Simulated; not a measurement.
CaBi2 at 3 levels of theory: results, times and hardware

The system is a crystal of composition CaBi2. A relaxation of cell and atoms at the r²SCAN level (6 atoms, 8×8×8 k mesh) took 68 s, on 4 threads of an AMD EPYC 9R45 (Zen 5).

Starting cell: 6 atoms, space group Cmcm, edges of 8.941, 8.941 and 4.571 Å, angles of 90°, 90° and 148.8°, 31.51 Å³ per atom. Relaxations of cell and atoms, computed with an electronic-structure code. Settings: an 8×8×8 k mesh; no spin polarisation. Each one ran with 4 threads of an AMD EPYC 9R45 (Zen 5).

Method  Basis        Relaxed volume (Å³/atom)  Gap (eV)  Wall time  Notes
LDA     PAW, 420 eV  28.79                     none      33 s       also fields on a grid
PBEsol  PAW, 420 eV  29.84                     none      26 s       also fields on a grid
r²SCAN  PAW, 500 eV  31.22                     none      68 s

No ratio to LDA is drawn for r²SCAN, since the runs differ in settings.

The r²SCAN run was launched with:
    dft run input.yaml --threads 4 --pin off --max-ram 10240MiB --backend cpu --events-out ev --progress --plain --runs-dir out

Times are wall-clock times, each measured once on a host shared with other jobs, which makes it rough. The program was a development build of December 2026, and later builds may differ in speed. Results belong to these settings; their convergence is not shown here.
